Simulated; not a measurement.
# How long does r²SCAN take for C2H4BF?

C2H4BF (SMILES C[B+][CH]F) has 8 atoms, and is taken here with a charge of +1 and with spin multiplicity 2. A run at the r²SCAN-D4/def2-SVP level (76 basis functions) finished in 6.0 s, on 1 thread of an AMD EPYC (Zen 3). Every run below took under ten seconds.

Neighbour distances: C–F 1.30 Å, B–C 1.46 to 1.47 Å, C–H 1.10 Å. Single points, run with an electronic-structure code. Settings: unrestricted. Each one ran with 1 thread of an AMD EPYC (Zen 3).

| Method | Basis | Energy (hartree) | Wall time | Notes |
| --- | --- | --- | --- | --- |
| r²SCAN-D4 | def2-SVP (76 functions) | −202.66849 | 6.0 s | no search from other starts |
| HF | STO-3G (24 functions) | −199.25763 | 0.44 s |  |

No cost ratio is given, since the runs differ in settings.

The r²SCAN-D4/def2-SVP run was launched with `dft run input.yaml --threads 1 --pin off --max-ram 2610MiB --events-out events.jsonl --progress --plain --runs-dir runs`.

Each time is the wall time of a single run on a host shared with other jobs, which makes it rough. The program was a development build of December 2026, and later builds may differ in speed. Unless noted, its times include a search for a lower state from other starts. The results hold for the settings shown, and need not be converged.
